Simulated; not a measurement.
# Timings for GeSi52: PBE, HSE06 and more

The system is a supercell of composition GeSi52 with a charge of +2 per cell. A run at the HSE06 level (53 atoms, 1×1×1 shifted k mesh) took 64 s, on 8 threads of an Arm Neoverse V2, building on an earlier run.

Cell: 53 atoms, edges of 11.603 Å, angles of 60°, 20.84 Å³ per atom. Single points with forces, run with an electronic-structure code. Settings: no spin polarisation. Hardware for each run: 8 threads of an Arm Neoverse V2.
- PBE (plane waves to 420 eV with PAW (an earlier set); 2×2×2 shifted mesh; started from an earlier run; also populations and analysis of states): 13 s; gap 0.23 eV, largest force 0.022 eV/Å
- r²SCAN (plane waves to 500 eV with PAW (an earlier set); 2×2×2 shifted mesh): 33 s; gap 0.30 eV, largest force 0.132 eV/Å
- HSE06 (plane waves to 420 eV with PAW (an earlier set); 1×1×1 shifted mesh; started from an earlier run; also populations and analysis of states): 64 s; largest force 0.434 eV/Å

No ratio to PBE is drawn for r²SCAN or HSE06, since the runs differ in settings. At one k point in this cell, the results of HSE06 may be off.

The HSE06 run was launched with `dft run input.yaml --threads 8 --pin off --max-ram 18841MiB --backend cpu --events-out ev --progress --plain --runs-dir out`.

Each time is the wall time of a single run on a host shared with other jobs, which makes it rough. The times of the program are those of a development build of December 2026. Gaps lie between the cell's highest filled and lowest empty level on the k mesh. Results belong to these settings; their convergence is not shown here.
